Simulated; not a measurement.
# Si3O at 2 levels of theory: results, times and hardware

Si3O (SMILES O1[Si]2=[Si]=[Si]12) has 4 atoms, and is taken here as neutral and with spin multiplicity 3, which need not be its ground state. A run at the CCSD(T)/def2-TZVPP level (157 basis functions) needed 5.2 min, on 1 thread of an AMD EPYC (Zen 3).

Neighbour distances: Si–Si 2.38 to 2.50 Å, Si–O 1.72 Å. Single points, run with an electronic-structure code. Settings: unrestricted. Hardware for each run: 1 thread of an AMD EPYC (Zen 3).

| Method | Basis | Energy (hartree) | Correlation energy (hartree) | Dipole (D) | Wall time | Notes |
| --- | --- | --- | --- | --- | --- | --- |
| PBE0 | def2-TZVPD (169 functions) | −943.27374 | – | 0.68 | 46 s | also forces |
| CCSD(T) | def2-TZVPP (157 functions) | −942.24082 | −0.57217 | – | 5.2 min | 16 frozen orbitals |

No ratio is drawn from the two times, since the runs differ in settings. ⟨S²⟩ of the unrestricted determinant reaches 2.18, against 2.00 for a pure spin state.

The CCSD(T)/def2-TZVPP run was launched with `dft run input.yaml --threads 1 --pin off --max-ram 2610MiB --events-out events.jsonl --progress --plain --runs-dir runs`.

Each time is the wall time of a single run on a host shared with other jobs, which makes it rough. The program was a development build of December 2026, and later builds may differ in speed. Unless noted, its times include a search for a lower state from other starts. The results hold for the settings shown, and need not be converged.
